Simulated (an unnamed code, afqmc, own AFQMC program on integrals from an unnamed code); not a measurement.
TiS: results and run times by method

TiS has 2 atoms, and is taken here as neutral and with spin multiplicity 3, which need not be its ground state. A run at the CCSDT(Q)/def2-TZVPP level (106 basis functions) needed 34 s in the unnamed code, on one NVIDIA H100 GPU and 2 threads of an AMD EPYC 7R13 (Zen 3).

Neighbour distances: Ti–S 2.07 Å. Single points, computed with the unnamed code.

Method    Basis                       Energy (hartree)  Correlation energy (hartree)  Wall time  Hardware                                            Notes
LDA       def2-TZVPP (106 functions)  −1244.23828       –                             18 s       1 × NVIDIA H100 + 2 threads, AMD EPYC 7R13 (Zen 3)  unrestricted
PBE       def2-TZVPP (106 functions)  −1247.25756       –                             5.0 s      1 × NVIDIA H100 + 2 threads, AMD EPYC 7R13 (Zen 3)  unrestricted
r²SCAN    def2-TZVPP (106 functions)  −1247.58953       –                             10 s       1 × NVIDIA H100 + 2 threads, AMD EPYC 7R13 (Zen 3)  unrestricted
HF        def2-TZVPP (106 functions)  −1245.96406       –                             27 s       1 thread, AMD EPYC 7R13 (Zen 3)                     unrestricted
B3LYP     def2-TZVPP (106 functions)  −1247.67567       –                             6.0 s      1 × NVIDIA H100 + 2 threads, AMD EPYC 7R13 (Zen 3)  unrestricted
PBE0      def2-TZVPP (106 functions)  −1247.30031       –                             3.7 s      1 × NVIDIA H100 + 2 threads, AMD EPYC 7R13 (Zen 3)  unrestricted
ωB97M-V   def2-TZVPP (106 functions)  −1247.55243       –                             15 s       1 × NVIDIA H100 + 2 threads, AMD EPYC 7R13 (Zen 3)  unrestricted
B2PLYP    def2-TZVPP (106 functions)  −1247.26483       –                             13 s       1 × NVIDIA H100 + 2 threads, AMD EPYC 7R13 (Zen 3)  14 frozen orbitals; unrestricted
RPA@PBE   def2-TZVPP (106 functions)  −1246.38341       −0.48820                      35 s       1 × NVIDIA H100 + 2 threads, AMD EPYC 7R13 (Zen 3)  14 frozen orbitals; unrestricted
CCSD(T)   def2-TZVPP (106 functions)  −1246.24980       −0.28573                      22 s       1 × NVIDIA H100 + 2 threads, AMD EPYC 7R13 (Zen 3)  14 frozen orbitals; unrestricted
CCSD(T)   def2-QZVPP (163 functions)  −1246.29452       −0.30344                      88 s       1 × NVIDIA H100 + 2 threads, AMD EPYC 7R13 (Zen 3)  14 frozen orbitals; unrestricted
CCSDT(Q)  def2-TZVPP (106 functions)  −1246.25237       −0.30242                      34 s       1 × NVIDIA H100 + 2 threads, AMD EPYC 7R13 (Zen 3)  14 frozen orbitals; restricted open-shell

No ratio to PBE/def2-TZVPP is drawn for the higher levels, because of different settings or searches for a lower state. ⟨S²⟩ of the unrestricted determinant reaches 2.32, against 2.00 for a pure spin state. The T1 diagnostic reaches 0.092, so coupled cluster is less dependable here than usual. A busy host probably lengthened the run of PBE0/def2-TZVPP.

Another geometry was used too. Neighbour distances: Ti–S 2.01 Å. Single point, run with afqmc (an in-house AFQMC program). Settings: def2-SVP (49 functions); unrestricted; 10 correlated electrons; integrals made beforehand. AFQMC/CISD (phaseless, with the CISD trial state; statistical error 0.13 millihartree) result: energy −1245.92849 hartree.

The CCSDT(Q)/def2-TZVPP run was launched with:
    dft run in.yaml --threads 2 --pin off --events-out ev --progress --plain --max-ram 16896MiB --backend cuda --devices 0, --max-vram 18GiB

Each time is the wall time of a single run on a shared host, where other jobs can slow it. Other jobs may have used the GPU too. The times of the unnamed code are those of a development build of December 2026. Unless noted, its times include a search for a lower state from other starts. The results hold for the settings shown, and need not be converged.
